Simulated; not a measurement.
# How long does HSE06 take for Hf30PO64?

The system is a supercell of composition Hf30PO64 with a charge of −3 per cell. A run at the HSE06 level (95 atoms, 1×1×1 k mesh) took 29 s, on one NVIDIA H100 GPU and 4 threads of an AMD EPYC 7R13 (Zen 3), building on an earlier run.

Cell: 95 atoms, edges of 10.323, 10.425 and 10.705 Å, angles of 90°, 99.7° and 90°, 11.96 Å³ per atom. Single points with forces, computed with an electronic-structure code. Settings: a 1×1×1 k mesh; no spin polarisation. Hardware for each run: one NVIDIA H100 GPU and 4 threads of an AMD EPYC 7R13 (Zen 3).
- PBE (plane waves to 420 eV with PAW (an earlier set); started from an earlier run): 7.8 s; gap 4.04 eV, largest force 0.021 eV/Å
- r²SCAN (plane waves to 500 eV with PAW (an earlier set)): 9.3 s; gap 4.52 eV, largest force 0.562 eV/Å
- HSE06 (plane waves to 420 eV with PAW (an earlier set); started from an earlier run; also populations and analysis of states): 29 s; gap 5.60 eV, largest force 0.821 eV/Å

No ratio to PBE is drawn for r²SCAN or HSE06, since the runs differ in settings. From PBE to HSE06 the gap goes from 4.04 to 5.60 eV.

Times are wall-clock times, each measured once on a host shared with other jobs, which makes it rough. Other jobs may have used the GPU too. The program was a development build of December 2026, and later builds may differ in speed. Gaps lie between the cell's highest filled and lowest empty level on the k mesh. The results hold for the settings shown, and need not be converged.
